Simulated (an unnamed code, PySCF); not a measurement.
# How long does CCSD(T) take for C5H6O2?

C5H6O2 (SMILES C=CC(=O)CC=O) has 13 atoms, and is taken here as neutral and with spin multiplicity 1. A run at the CCSD(T)/def2-SVP level (128 basis functions) took 54 s in the unnamed code, on 2 threads of an Intel Xeon at 2.5 GHz (Skylake/Cascade Lake).

Neighbour distances: C–O 1.20 to 1.21 Å, C–C 1.34 to 1.53 Å, C–H 1.09 to 1.12 Å. Single points, computed with the unnamed code. Each one ran with 2 threads of an Intel Xeon at 2.5 GHz (Skylake/Cascade Lake).
- MP2 (def2-TZVPP, 301 functions; 7 frozen orbitals): 32 s; energy −343.91202 hartree, correlation energy −1.25227 hartree
- CCSD(T) (def2-SVP, 128 functions; 7 frozen orbitals): 54 s; energy −343.36372 hartree, correlation energy −1.10256 hartree

No cost ratio is given, since the runs differ in settings.

Another geometry was used too. Neighbour distances: C–O 1.20 Å, C–C 1.33 to 1.53 Å, C–H 1.08 to 1.11 Å. NMR calculation, run with PySCF 2.14.0 (with in-house routines). Settings: pcSseg-1 (149 functions); density fitting; PBE0. Result: mean C shielding 39.6 ppm, mean H shielding 25.38 ppm, HOMO–LUMO gap 5.31 eV.

Another geometry was used too. Neighbour distances: C–O 1.20 to 1.21 Å, C–C 1.33 to 1.53 Å, C–H 1.08 to 1.10 Å. Single point, computed with the unnamed code. Settings: def2-SVP (128 functions); no search from other starts. r²SCAN-D4 took 4.5 s on 2 threads of an Intel Xeon at 2.5 GHz (Skylake/Cascade Lake). Result: energy −344.09775 hartree, HOMO–LUMO gap 3.25 eV.

The CCSD(T)/def2-SVP run was launched with `dft run input.yaml --threads 2 --pin off --max-ram 5220MiB --events-out events.jsonl --progress --plain --runs-dir runs`.

Each time is the wall time of a single run on a shared host, where other jobs can slow it. The times of the unnamed code are those of a development build of December 2026. Unless noted, its times include a search for a lower state from other starts. Results belong to these settings; their convergence is not shown here.
